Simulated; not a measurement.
# C6H9NSi: results and run times by method

C6H9NSi (SMILES C=C[Si]1(N)C=CC=C1) has 17 atoms, and is taken here as neutral and with spin multiplicity 3, which need not be its ground state. A run at the PBE0/def2-SVPD level (236 basis functions) took 27 s, on 2 threads of an Arm Neoverse V2.

Neighbour distances include: Si–N 1.74 Å, Si–C 1.87 to 1.89 Å, C–C 1.34 to 1.49 Å, N–H 1.01 to 1.02 Å. Single point, computed with an electronic-structure code. Settings: def2-SVPD (236 functions); unrestricted. PBE0 took 27 s on 2 threads of an Arm Neoverse V2. Result: energy −577.42845 hartree.

Another geometry was used too. Neighbour distances include: Si–N 1.73 Å, Si–C 1.88 to 1.90 Å, C–C 1.32 to 1.46 Å, N–H 1.01 Å. Single point, run with an electronic-structure code. Settings: def2-SVP (161 functions); unrestricted; no search from other starts. r²SCAN-D4 took 9.9 s on 2 threads of an Arm Neoverse V2. Result: energy −577.68151 hartree.

The PBE0/def2-SVPD run was launched with `dft run input.yaml --threads 2 --pin off --max-ram 5220MiB --events-out events.jsonl --progress --plain --runs-dir runs`.

Times are wall-clock times, each measured once on a shared host, where other jobs can slow it. The times of the program are those of a development build of December 2026. Unless noted, its times include a search for a lower state from other starts. Results belong to these settings; their convergence is not shown here.
